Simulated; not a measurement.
# The cost of calculations on C2H8N2Si2

C2H8N2Si2 (SMILES C#CN([SiH3])[SiH2]N) has 14 atoms, and is taken here as neutral and with spin multiplicity 1. A run at the CCSD(T)/def2-SVP level (132 basis functions) finished in 19 s, on 2 threads of an Intel Xeon Platinum 8259CL (Cascade Lake). Every run below took under a minute.

Neighbour distances include: Si–N 1.72 to 1.79 Å, C–N 1.35 Å, C–C 1.22 Å, Si–H 1.49 Å. Single points, computed with an electronic-structure code. Each run used 2 threads of an Intel Xeon Platinum 8259CL (Cascade Lake).
- MP2 (def2-TZVPP, 320 functions; 14 frozen orbitals): 14 s; energy −768.23667 hartree, correlation energy −0.97163 hartree
- CCSD(T) (def2-SVP, 132 functions; 14 frozen orbitals): 19 s; energy −767.70590 hartree, correlation energy −0.87241 hartree

No cost ratio is given, since the runs differ in settings.

Another geometry was used too. Neighbour distances include: Si–N 1.72 to 1.76 Å, C–N 1.34 Å, C–C 1.20 Å, Si–H 1.46 to 1.47 Å. Single point, computed with an electronic-structure code. Settings: def2-SVP (132 functions); no search from other starts. r²SCAN-D4 took 3.6 s on 2 threads of an Intel Xeon Platinum 8259CL (Cascade Lake). Result: energy −769.00803 hartree, HOMO–LUMO gap 5.61 eV.

The CCSD(T)/def2-SVP run was launched with `dft run input.yaml --threads 2 --pin off --max-ram 5220MiB --events-out events.jsonl --progress --plain --runs-dir runs`.

Each time is the wall time of a single run on a shared host, where other jobs can slow it. The program was a development build of December 2026, and later builds may differ in speed. Unless noted, its times include a search for a lower state from other starts. The results hold for the settings shown, and need not be converged.
